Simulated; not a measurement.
# Timings for CH7GaOSi: wPBEh, BHLYP and more

CH7GaOSi has 11 atoms, and is taken here as neutral and with spin multiplicity 3, which need not be its ground state. A run at the BHLYP/cc-pVTZ level (235 basis functions) took 14 s, on 4 threads of an Arm Neoverse V1. Every run below took under a minute.

Neighbour distances include: Ga–Si 2.42 Å, Ga–O 2.22 Å, Si–C 1.92 Å, C–O 1.46 Å. Single points, computed with an electronic-structure code. Hardware for each run: 4 threads of an Arm Neoverse V1.

| Method | Basis | Energy (hartree) | Wall time | Notes |
| --- | --- | --- | --- | --- |
| wPBEh | def2-SVP (113 functions) | −2330.78219 | 8.5 s | restricted open-shell |
| BHLYP | cc-pVTZ (235 functions) | −2331.68801 | 14 s | unrestricted |
| B2GP-PLYP | 6-31G* (92 functions) | −2330.54340 | 12 s | 16 frozen orbitals; unrestricted |

No ratio to wPBEh/def2-SVP is drawn for BHLYP/cc-pVTZ or B2GP-PLYP/6-31G*, since the runs differ in settings.

The BHLYP/cc-pVTZ run was launched with `dft run in.yaml --threads 4 --pin off --events-out ev --progress --plain --max-ram 10444MiB`.

Times are wall-clock times, each measured once on a host shared with other jobs, which makes it rough. The times of the program are those of a development build of December 2026. Unless noted, its times include a search for a lower state from other starts. The results hold for the settings shown, and need not be converged.
